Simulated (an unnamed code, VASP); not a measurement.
How long does r²SCAN take for BeV?

The system is a crystal of composition BeV. A relaxation of cell and atoms at the r²SCAN level (2 atoms, 14×14×14 k mesh) finished in 3.8 min in the unnamed code, on 1 thread of an Arm Neoverse V1.

Starting cell: 2 atoms, space group F-43m, edges of 3.550 Å, angles of 60°, 15.82 Å³ per atom. Relaxation of cell and atoms, run with the unnamed code. Further output: populations. Settings: plane waves to 500 eV with PAW; a 14×14×14 k mesh; spin-polarised. r²SCAN took 3.8 min on 1 thread of an Arm Neoverse V1. Result: relaxed volume 15.49 Å³/atom, no gap.

Another cell: 2 atoms, space group F-43m, edges of 3.535 Å, angles of 60°, 15.62 Å³ per atom. Single point with fields on a grid, run with VASP 6.6.1. Settings: plane waves to 600 eV with PAW (Be, V_sv); a 14×14×14 k mesh; no spin polarisation; PBE. Result: no gap, pressure 0.1 GPa.

A busy host probably lengthened the run of PBE.

The r²SCAN run was launched with:
    dft run input.yaml --threads 1 --pin off --max-ram 2560MiB --backend cpu --events-out ev --progress --plain --runs-dir out

Each time is the wall time of a single run on a host shared with other jobs, which makes it rough. The unnamed code was a development build of December 2026, and later builds may differ in speed. With spin, its times can include a search for a lower state. Some runs may not have reached the lowest state. Results belong to these settings; their convergence is not shown here.
